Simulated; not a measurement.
# Timings for C5H3ClOS: r²SCAN, CCSD(T) and more

C5H3ClOS (SMILES O=Cc1csc(Cl)c1) has 11 atoms, and is taken here as neutral and with spin multiplicity 1. A run at the CCSD(T)/def2-SVP level (135 basis functions) finished in 66 s, on 2 threads of an Intel Xeon at 2.5 GHz (Skylake/Cascade Lake). Every run below took under five minutes.

Neighbour distances include: C–Cl 1.71 Å, C–S 1.71 to 1.75 Å, C–O 1.21 Å, C–C 1.37 to 1.47 Å. Single points, computed with an electronic-structure code. Hardware for each run: 2 threads of an Intel Xeon at 2.5 GHz (Skylake/Cascade Lake).

| Method | Basis | Energy (hartree) | Correlation energy (hartree) | Wall time | Notes |
| --- | --- | --- | --- | --- | --- |
| MP2 | def2-TZVPP (312 functions) | −1124.44242 | −1.37097 | 43 s | 16 frozen orbitals |
| CCSD(T) | def2-SVP (135 functions) | −1123.64570 | −1.17920 | 66 s | 16 frozen orbitals |

No cost ratio is given, since the runs differ in settings.

Another geometry was used too. Neighbour distances include: C–Cl 1.71 Å, C–S 1.71 to 1.74 Å, C–O 1.20 Å, C–C 1.35 to 1.46 Å. Single point, run with an electronic-structure code. Settings: def2-SVP (135 functions); no search from other starts. r²SCAN-D4 took 5.7 s on 2 threads of an Intel Xeon at 2.5 GHz (Skylake/Cascade Lake). Result: energy −1125.26278 hartree, HOMO–LUMO gap 3.68 eV.

The CCSD(T)/def2-SVP run was launched with `dft run input.yaml --threads 2 --pin off --max-ram 5220MiB --events-out events.jsonl --progress --plain --runs-dir runs`.

Times are wall-clock times, each measured once on a host shared with other jobs, which makes it rough. The times of the program are those of a development build of December 2026. Unless noted, its times include a search for a lower state from other starts. Results belong to these settings; their convergence is not shown here.
